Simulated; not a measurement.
# What PBE and CCSD(T) cost for C2H3BS

C2H3BS has 7 atoms, and is taken here as neutral and with spin multiplicity 1. A run at the CCSD(T)/def2-TZVPP level (177 basis functions) needed 2.8 min, on 2 threads of an Arm Neoverse V2.

Neighbour distances include: C–S 1.65 Å, B–S 1.84 Å, C–C 1.23 Å, B–C 1.82 Å. The geometry need not be a minimum. Single points with forces, run with an electronic-structure code. Settings: def2-TZVPP (177 functions). Hardware for each run: 2 threads of an Arm Neoverse V2.
- PBE-D4: 2.0 s; energy −500.70266 hartree, dipole 1.48 D
- r²SCAN-D4: 3.8 s; energy −500.91968 hartree, dipole 1.52 D
- PBE0-D4: 2.9 s; energy −500.74150 hartree, HOMO–LUMO gap 5.30 eV, dipole 1.58 D
- ωB97M-V: 8.5 s; energy −500.94101 hartree, dipole 1.60 D
- CCSD(T) (8 frozen orbitals): 2.8 min; energy −500.29349 hartree, correlation energy −0.65267 hartree

With matching settings and hardware, r²SCAN-D4 took about 1.9 times as long as PBE-D4, ωB97M-V about 4.3 times and CCSD(T) about 83 times.

The CCSD(T) run was launched with `dft run in.yaml --threads 2 --pin off --events-out ev --progress --plain --max-ram 3481MiB`.

Each time is the wall time of a single run on a shared host, where other jobs can slow it. The times of the program are those of a development build of December 2026. Unless noted, its times include a search for a lower state from other starts. The results hold for the settings shown, and need not be converged.
